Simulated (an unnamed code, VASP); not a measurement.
How long does G₀W₀@PBE take for GaBAs2?

The system is a crystal of composition GaBAs2. A run at the G₀W₀@PBE level (4 atoms, 4×4×4 k mesh) took 4.5 min in the unnamed code, on 2 threads of an Arm Neoverse V1.

Cell: 4 atoms, space group R3m, edges of 6.491 Å, angles of 33.1°, 18.12 Å³ per atom. Single points, run with the unnamed code. Settings: no spin polarisation.

Method      Basis        k mesh  Gap (eV)  Pressure (GPa)  Largest force (eV/Å)  Wall time  Hardware                    Notes
PBE         PAW, 420 eV  8×8×8   0.36      2.5             0.207                 8.0 s      2 threads, Arm Neoverse V1  also forces, stress and bands on a path
r²SCAN      PAW, 500 eV  6×6×6   0.61      0.0             0.011                 8.8 s      2 threads, Arm Neoverse V1  also forces and stress
HSE06       PAW, 420 eV  4×4×4   1.13      0.2             0.182                 58 s       4 threads, Arm Neoverse V1  also forces, stress, bands on a path and fields on a grid
HSE06       PAW, 420 eV  6×6×6   1.08      0.0             0.148                 4.8 min    2 threads, Arm Neoverse V2  also forces, stress and bands on a path
PBE0        PAW, 420 eV  6×6×6   1.72      −0.2            0.138                 4.7 min    2 threads, Arm Neoverse V2  also forces, stress and bands on a path
G₀W₀@HSE06  PAW, 420 eV  4×4×4   1.31      –               –                     8.5 min    2 threads, Arm Neoverse V1  272 empty bands; screening to 140 eV; contour deformation
G₀W₀@LDA    PAW, 420 eV  4×4×4   0.84      –               –                     6.1 min    2 threads, Arm Neoverse V1  272 empty bands; screening to 140 eV; contour deformation
G₀W₀@PBE    PAW, 420 eV  4×4×4   0.98      –               –                     4.5 min    2 threads, Arm Neoverse V1  272 empty bands; screening to 140 eV; plasmon pole

No ratio to PBE is drawn for the higher levels, since the runs differ in hardware or settings. The 1.31 eV of G₀W₀@HSE06 is a quasiparticle gap; its starting point has 1.13 eV.

Starting cell: 4 atoms, space group R3m, edges of 3.722, 3.722 and 6.447 Å, angles of 73.2°, 73.2° and 60°, 18.23 Å³ per atom. Relaxations of cell and atoms, run with VASP 6.6.1. Settings: no spin polarisation.

Method  Basis                      k mesh  Relaxed volume (Å³/atom)  Gap (eV)  Hardware
PBE     PAW (As, B, Ga_d), 600 eV  8×8×8   18.67                     0.19      1 MPI rank, Intel Xeon Platinum 8488C (Sapphire Rapids)
r²SCAN  PAW (As, B, Ga_d), 550 eV  6×6×6   18.17                     0.59      1 MPI rank, Intel Xeon

The G₀W₀@PBE run was launched with:
    dft run input.yaml --threads 2 --pin off --max-ram 3686MiB --backend cpu --events-out ev --progress --plain --runs-dir out

Each time is the wall time of a single run on a shared host, where other jobs can slow it. The times of the unnamed code are those of a development build of December 2026. Gaps are read on the k mesh, which can miss the band edges. The results hold for the settings shown, and need not be converged.
